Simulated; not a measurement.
How long does CCSD(T) take for Li7H8?

Li7H8 has 15 atoms, and is taken here with a charge of −1 and with spin multiplicity 1. A run at the CCSD(T)/def2-TZVPD level (191 basis functions) needed 59 s, on 4 threads of an Arm Neoverse V2, building on an earlier run. Every run below took under a minute.

Neighbour distances: Li–Li 2.38 to 3.13 Å, Li–H 1.71 to 1.96 Å. Single points, computed with an electronic-structure code. Settings: def2-TZVPD (191 functions); no search from other starts; started from an earlier run. Each one ran with 4 threads of an Arm Neoverse V2.

Method     Energy (hartree)  Correlation energy (hartree)  HOMO–LUMO gap (eV)  Wall time  Notes
PBE-D4     −57.38184         –                             2.57                2.3 s      also forces
r²SCAN-D4  −57.52084         –                             3.23                3.5 s
BHLYP-D4   −57.56998         –                             5.38                2.6 s
LC-ωPBE    −57.50208         –                             7.42                2.3 s
PBE0-D4    −57.42391         –                             4.06                2.2 s
CCSD(T)    −57.40433         −0.52093                      –                   59 s       no frozen orbitals

No ratio to PBE-D4 is drawn for the higher levels, since the runs differ in settings.

The CCSD(T) run was launched with:
    dft run in.yaml --threads 4 --pin off --events-out ev --progress --plain --max-ram 3916MiB

Times are wall-clock times, each measured once on a shared host, where other jobs can slow it. The times of the program are those of a development build of December 2026. The results hold for the settings shown, and need not be converged.
